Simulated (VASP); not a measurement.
# How long does r²SCAN take for SrCuO3?

The system is a crystal of composition SrCuO3. A run at the r²SCAN level (5 atoms, 6×6×6 k mesh) finished in 3.0 min in VASP, with 1 MPI rank on an Intel Xeon.

Cell: 5 atoms, space group Pm-3m, edges of 3.838 Å, angles of 90°, 11.31 Å³ per atom. Single points, run with VASP 6.6.1.

| Method | Basis | k mesh | Gap (eV) | Pressure (GPa) | Net moment (μB) | Wall time | Hardware | Notes |
| --- | --- | --- | --- | --- | --- | --- | --- | --- |
| LDA | PAW (Cu, O, Sr_sv), 600 eV | 5×5×5 | none | −7.3 | – | 19 s | 1 MPI rank, AMD EPYC (Zen 5) | no spin polarisation |
| PBEsol | PAW (Cu, O, Sr_sv), 600 eV | 11×11×11 | none | −1.3 | 0.00 | 2.2 min | 1 MPI rank, AMD EPYC (Zen 5) | spin-polarised; also populations |
| r²SCAN | PAW (Cu, O, Sr_sv), 520 eV | 6×6×6 | none | −0.2 | 0.16 | 3.0 min | 1 MPI rank, Intel Xeon | spin-polarised; also populations |

No ratio to LDA is drawn for r²SCAN, since the runs differ in hardware and settings. The time of r²SCAN includes a first step with PBE, which took 56 s.

The starting cell is the same as above. Relaxation of cell and atoms, computed with VASP 6.6.1. Settings: plane waves to 600 eV with PAW (Cu, O, Sr_sv); a 10×10×10 k mesh; no spin polarisation. r²SCAN took 16 min with 1 MPI rank on an Intel Xeon Platinum 8259CL (Cascade Lake). Result: relaxed volume 11.32 Å³/atom, no gap.

The time of r²SCAN includes a first step with PBE, which took 2.5 min.

Each step of the r²SCAN (single point) run was launched with `mpirun -np 1 vasp_std > vasp.out`.

Times are wall-clock times, each measured once on a host shared with other jobs, which makes it rough. The results hold for the settings shown, and need not be converged.
